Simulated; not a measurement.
LiTe3 at 2 levels of theory: results, times and hardware

The system is a crystal of composition LiTe3. A relaxation of cell and atoms at the r²SCAN level (8 atoms, 9×9×6 k mesh) needed 7.9 min, on 1 thread of an Arm Neoverse V1. Every run below took under ten minutes.

Starting cell: 8 atoms, space group P6_3/mmc, edges of 6.183, 6.183 and 7.704 Å, angles of 90°, 90° and 120°, 31.88 Å³ per atom. Relaxations of cell and atoms, run with an electronic-structure code. Settings: a 9×9×6 k mesh; no spin polarisation. Each one ran with 1 thread of an Arm Neoverse V1.

Method  Basis        Relaxed volume (Å³/atom)  Gap (eV)  Wall time
PBE     PAW, 420 eV  31.98                     none      3.4 min
r²SCAN  PAW, 500 eV  31.94                     none      7.9 min

No ratio is drawn from the two times, since the runs differ in settings.

The r²SCAN run was launched with:
    dft run input.yaml --threads 1 --pin off --max-ram 2560MiB --backend cpu --events-out ev --progress --plain --runs-dir out

Times are wall-clock times, each measured once on a shared host, where other jobs can slow it. The program was a development build of December 2026, and later builds may differ in speed. Results belong to these settings; their convergence is not shown here.
